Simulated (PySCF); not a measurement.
# C4H5ClS at 2 levels of theory: results, times and hardware

C4H5ClS (SMILES ClC1=CCCS1) has 11 atoms, and is taken here as neutral and with spin multiplicity 1. An NMR calculation at the PBE0/pcSseg-1 level (141 basis functions) finished in 21 s in PySCF, on 1 thread of an Arm Neoverse N1. Every run below took under a minute.

Neighbour distances: C–Cl 1.71 Å, C–S 1.76 to 1.83 Å, C–C 1.33 to 1.53 Å, C–H 1.08 to 1.09 Å. NMR calculations, computed with PySCF 2.14.0 (with in-house routines). Settings: density fitting. Hardware for each run: 1 thread of an Arm Neoverse N1.

| Method | Basis | Mean C shielding (ppm) | Mean H shielding (ppm) | HOMO–LUMO gap (eV) | Wall time | Notes |
| --- | --- | --- | --- | --- | --- | --- |
| PBE0 | pcSseg-1 (141 functions) | 100.5 | 28.08 | 6.17 | 21 s | also field gradients |
| ωB97X | MINI (43 functions) | 153.0 | 27.55 | 10.98 | 6.2 s |  |

No cost ratio is given, since the runs differ in settings.

Each time is the wall time of a single run on a host shared with other jobs, which makes it rough. The results hold for the settings shown, and need not be converged.
